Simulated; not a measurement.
AlGe24PH30 at 3 levels of theory: results, times and hardware

AlGe24PH30 has 56 atoms, and is taken here with a charge of +1 and with spin multiplicity 2. A run at the PBE0-D4/def2-SVP level (954 basis functions) finished in 57 s, on one NVIDIA H100 GPU and 11 threads of an AMD EPYC 7R13 (Zen 3). Every run below took under a minute.

Neighbour distances include: Ge–Ge 2.45 to 2.46 Å, Ge–P 2.36 to 2.39 Å, Al–Ge 2.48 to 2.50 Å, Ge–H 1.56 to 1.57 Å. Single points, computed with an electronic-structure code. Settings: def2-SVP (954 functions); unrestricted; no search from other starts; density fitting. Each run used one NVIDIA H100 GPU and 11 threads of an AMD EPYC 7R13 (Zen 3).

Method      Energy (hartree)  Wall time  Notes
PBE-D4      −50436.16676      15 s       started from an earlier run
PBE0-D4     −50437.55092      57 s
r²SCANh-D4  −50443.63767      57 s       started from an earlier run

No ratio to PBE-D4 is drawn for PBE0-D4 or r²SCANh-D4, because of different settings or a start from an earlier run.

The PBE0-D4 run was launched with:
    dft run in.yaml --threads 11 --pin off --events-out ev --progress --plain --max-ram 110592MiB --backend cuda --devices 0, --max-vram 75GiB

Times are wall-clock times, each measured once on a shared host, where other jobs can slow it. The times of the program are those of a development build of December 2026. Results belong to these settings; their convergence is not shown here.
